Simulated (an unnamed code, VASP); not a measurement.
# LaGe: results and run times by method

The system is a crystal of composition LaGe.

Cell: 8 atoms, space group Pnma, edges of 8.516, 4.147 and 6.109 Å, angles of 90°, 26.97 Å³ per atom. Single points with forces and stress, run with the unnamed code. Settings: plane waves to 420 eV with PAW; no spin polarisation. Each run used 2 threads of an Arm Neoverse N1.
- LDA (4×8×6 mesh; also Bader charges and fields on a grid): 1.7 min; no gap, pressure −4.4 GPa, largest force 0.026 eV/Å
- PBE (6×10×8 mesh; also analysis of states): 14 min; no gap, pressure 0.3 GPa, largest force 0.054 eV/Å

No cost ratio is given, since the runs differ in settings.

Another cell: 8 atoms, space group Pnma, edges of 7.375, 6.813 and 4.102 Å, angles of 90°, 25.76 Å³ per atom. Single point with forces and stress, computed with VASP 6.6.1. Settings: plane waves to 520 eV with PAW (Ge_d, La); a 5×5×8 k mesh; no spin polarisation. r²SCAN result: no gap, pressure 9.9 GPa, largest force 2.029 eV/Å.

The forces show that the atoms are well away from equilibrium. r²SCAN includes a first step with PBE.

Each step of the r²SCAN run was launched with `mpirun -np 1 vasp_std > vasp.out`.

Each time is the wall time of a single run on a host shared with other jobs, which makes it rough. The times of the unnamed code are those of a development build of December 2026. The results hold for the settings shown, and need not be converged.
